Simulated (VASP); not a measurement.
# Timings for HfIr3B: PBE and r²SCAN

The system is a crystal of composition HfIr3B. A run at the r²SCAN level (5 atoms, 8×8×8 k mesh) needed 3.2 min in VASP, with 1 MPI rank on an Intel Xeon Platinum 8259CL (Cascade Lake). Every run below took under ten minutes.

Cell: 5 atoms, space group Pm-3m, edges of 4.138 Å, angles of 90°, 14.17 Å³ per atom. Single point with populations and fields on a grid, computed with VASP 6.6.1. Settings: plane waves to 500 eV with PAW (B, Hf_pv, Ir); a 6×6×6 k mesh; noncollinear spin. PBE+SOC took 6.3 min with 1 MPI rank on an Intel Xeon Platinum 8375C (Ice Lake). Result: pressure 5.3 GPa.

Another cell: 5 atoms, space group Pm-3m, edges of 4.036 Å, angles of 90°, 13.15 Å³ per atom. Single point with populations, run with VASP 6.6.1. Settings: plane waves to 520 eV with PAW (B, Hf_pv, Ir); an 8×8×8 k mesh; no spin polarisation. r²SCAN took 3.2 min with 1 MPI rank on an Intel Xeon Platinum 8259CL (Cascade Lake). Result: no gap, pressure 25.9 GPa.

The time of r²SCAN includes a first step with PBE, which took 43 s.

Each step of the r²SCAN run was launched with `mpirun -np 1 vasp_std > vasp.out`.

Times are wall-clock times, each measured once on a shared host, where other jobs can slow it. Results belong to these settings; their convergence is not shown here.
